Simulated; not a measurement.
How long does CCSD(T) take for AlNH6S?

AlNH6S has 9 atoms, and is taken here as neutral and with spin multiplicity 1. A run at the CCSD(T)/def2-TZVPP level (199 basis functions) needed 41 s, on 2 threads of an Arm Neoverse V1. Every run below took under a minute.

Neighbour distances include: Al–S 2.62 Å, Al–N 1.79 Å, S–H 1.34 Å, Al–H 1.59 Å. Single points, computed with an electronic-structure code. Each one ran with 2 threads of an Arm Neoverse V1.

Method     Basis                       Energy (hartree)  Correlation energy (hartree)  HOMO–LUMO gap (eV)  Wall time  Notes
BLYP-D4    def2-TZVPP (199 functions)  −699.04001        –                             –                   1.9 s
PBE-D4     def2-TZVPP (199 functions)  −698.67207        –                             –                   2.1 s
B97M-V     def2-TZVPP (199 functions)  −698.89274        –                             –                   10 s
r²SCAN-D4  def2-TZVPP (199 functions)  −698.96859        –                             –                   4.2 s
B3LYP-D4   def2-TZVPP (199 functions)  −699.11592        –                             –                   2.5 s
PBE0-D4    def2-TZVPP (199 functions)  −698.73592        –                             6.45                2.9 s
ωB97M-V    def2-TZVPP (199 functions)  −698.97920        –                             –                   9.0 s
PBE-QIDH   def2-TZVPP (199 functions)  −698.55301        –                             –                   4.8 s      11 frozen orbitals
MP2        def2-QZVPP (377 functions)  −698.03308        −0.54361                      –                   16 s       11 frozen orbitals
RPA@PBE    def2-TZVPP (199 functions)  −698.31815        −0.89043                      –                   5.5 s      11 frozen orbitals
CCSD(T)    def2-TZVPP (199 functions)  −698.03881        −0.57144                      –                   41 s       11 frozen orbitals

At the same numerical settings on the same kind of machine, PBE-QIDH/def2-TZVPP took about 2.3 times as long as PBE-D4/def2-TZVPP, RPA@PBE/def2-TZVPP about 2.6 times and CCSD(T)/def2-TZVPP about 20 times. No ratio to PBE-D4/def2-TZVPP is drawn for MP2/def2-QZVPP, since the runs differ in settings.

The CCSD(T)/def2-TZVPP run was launched with:
    dft run in.yaml --threads 2 --pin off --events-out ev --progress --plain --max-ram 4352MiB

Each time is the wall time of a single run on a host shared with other jobs, which makes it rough. The times of the program are those of a development build of December 2026. Unless noted, its times include a search for a lower state from other starts. The results hold for the settings shown, and need not be converged.
